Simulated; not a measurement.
Au2F2: results and run times by method

Au2F2 has 4 atoms, and is taken here as neutral and with spin multiplicity 3, which need not be its ground state. A run at the PBE0-D4/def2-TZVPD level (166 basis functions) finished in 19 s, on 4 threads of an Intel Xeon at 2.5 GHz.

Neighbour distances: Au–Au 2.49 Å, Au–F 2.01 Å. Single points, computed with an electronic-structure code. Settings: def2-TZVPD (166 functions); unrestricted; no search from other starts; core potential. Each one ran with 4 threads of an Intel Xeon at 2.5 GHz.

Method     Energy (hartree)  Wall time  Notes
PBE-D4     −471.10051        13 s       started from an earlier run
r²SCAN-D4  −471.22596        29 s       started from an earlier run
PBE0-D4    −470.96235        19 s

No ratio to PBE-D4 is drawn for r²SCAN-D4 or PBE0-D4, because of different settings or a start from an earlier run.

The PBE0-D4 run was launched with:
    dft run in.yaml --threads 4 --pin off --events-out ev --progress --plain --max-ram 3916MiB

Each time is the wall time of a single run on a shared host, where other jobs can slow it. The program was a development build of December 2026, and later builds may differ in speed. Results belong to these settings; their convergence is not shown here.
